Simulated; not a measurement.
# LiAlHF at 6 levels of theory: results, times and hardware

LiAlHF has 4 atoms, and is taken here as neutral and with spin multiplicity 1. A run at the CCSD(T)/def2-TZVPP level (106 basis functions) took 2.8 s, on 2 threads of an Arm Neoverse V1. Every run below took under ten seconds.

Neighbour distances: Li–Al 2.85 Å, Li–F 1.58 Å, Al–H 1.63 Å. Single points, run with an electronic-structure code. Settings: def2-TZVPP (106 functions). Each run used 2 threads of an Arm Neoverse V1.

| Method | Energy (hartree) | Correlation energy (hartree) | HOMO–LUMO gap (eV) | Wall time | Notes |
| --- | --- | --- | --- | --- | --- |
| PBE-D4 | −350.20360 | – | – | 0.60 s |  |
| r²SCAN-D4 | −350.37538 | – | – | 1.5 s |  |
| B3LYP-D4 | −350.50018 | – | – | 0.90 s |  |
| PBE0-D4 | −350.22649 | – | 4.31 | 0.70 s |  |
| ωB97M-V | −350.40962 | – | – | 3.3 s |  |
| CCSD(T) | −349.85667 | −0.39870 | – | 2.8 s | 6 frozen orbitals |

At the same numerical settings on the same kind of machine, ωB97M-V took about 2.2 times as long as r²SCAN-D4, and CCSD(T) about 1.8 times. No ratio to r²SCAN-D4 is drawn for B3LYP-D4 or PBE0-D4, because of a very short run.

The CCSD(T) run was launched with `dft run in.yaml --threads 2 --pin off --events-out ev --progress --plain --max-ram 4352MiB`.

Each time is the wall time of a single run on a shared host, where other jobs can slow it. The program was a development build of December 2026, and later builds may differ in speed. Unless noted, its times include a search for a lower state from other starts. The results hold for the settings shown, and need not be converged.
